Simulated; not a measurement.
# CH3MgSSi: results and run times by method

CH3MgSSi has 7 atoms, and is taken here with a charge of +1 and with spin multiplicity 1. A run at the r²SCAN-D4/def2-SVP level (83 basis functions) needed 1.4 s, on 2 threads of an Intel Xeon at 2.7 GHz. Every run below took under ten seconds.

Neighbour distances include: Si–S 2.14 Å, Mg–S 3.05 Å, Mg–Si 2.67 Å, C–S 1.79 Å. Single points, computed with an electronic-structure code. Each one ran with 2 threads of an Intel Xeon at 2.7 GHz.
- r²SCAN-D4 (def2-SVP, 83 functions; no search from other starts): 1.4 s; energy −926.97964 hartree
- HF (STO-3G, 35 functions): 0.35 s; energy −914.89292 hartree

No cost ratio is given, since the runs differ in settings.

The r²SCAN-D4/def2-SVP run was launched with `dft run input.yaml --threads 2 --pin off --max-ram 4350MiB --events-out events.jsonl --progress --plain --runs-dir runs`.

Times are wall-clock times, each measured once on a shared host, where other jobs can slow it. The program was a development build of December 2026, and later builds may differ in speed. Unless noted, its times include a search for a lower state from other starts. The results hold for the settings shown, and need not be converged.
